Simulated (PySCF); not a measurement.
# Timings for CH2F2: PBE, CCSD(T) and more

CH2F2 (SMILES FCF) has 5 atoms, and is taken here as neutral and with spin multiplicity 3, which need not be its ground state. A run at the CCSD(T)/STO-3G level (17 basis functions) needed 1.1 s in PySCF, on 1 thread of an Arm Neoverse V1. Every run below took under ten seconds.

Neighbour distances: C–F 1.35 Å, C–H 1.09 Å. Single points, computed with PySCF 2.14.0. Settings: STO-3G (17 functions); unrestricted. Each one ran with 1 thread of an Arm Neoverse V1.

| Method | Energy (hartree) | Correlation energy (hartree) | Dipole (D) | Wall time | Notes |
| --- | --- | --- | --- | --- | --- |
| PBE | −234.93132 | – | 0.07 | 5.4 s |  |
| r²SCAN | −235.09677 | – | 0.04 | 8.1 s |  |
| B3LYP | −235.14183 | – | 0.04 | 5.7 s |  |
| M06-2X | −235.12986 | – | 0.19 | 9.0 s |  |
| PBE0 | −234.95219 | – | 0.09 | 5.1 s |  |
| B2PLYP | −234.84667 | – | – | 5.1 s | 3 frozen orbitals |
| MP2 | −234.18589 | −0.10681 | – | 0.87 s | 3 frozen orbitals |
| CCSD(T) | −234.28132 | −0.20224 | – | 1.1 s | 3 frozen orbitals |

At the same numerical settings on the same kind of machine, r²SCAN took about 1.5 times as long as PBE, PBE0 about as long and B2PLYP about as long. No ratio to PBE is drawn for MP2 or CCSD(T), because of a very short run. MP2 gives 53 % of the correlation energy of CCSD(T).

The CCSD(T) run was launched with `OMP_NUM_THREADS=1 python calc.py`.

Times are wall-clock times, each measured once on a host shared with other jobs, which makes it rough. The results hold for the settings shown, and need not be converged.
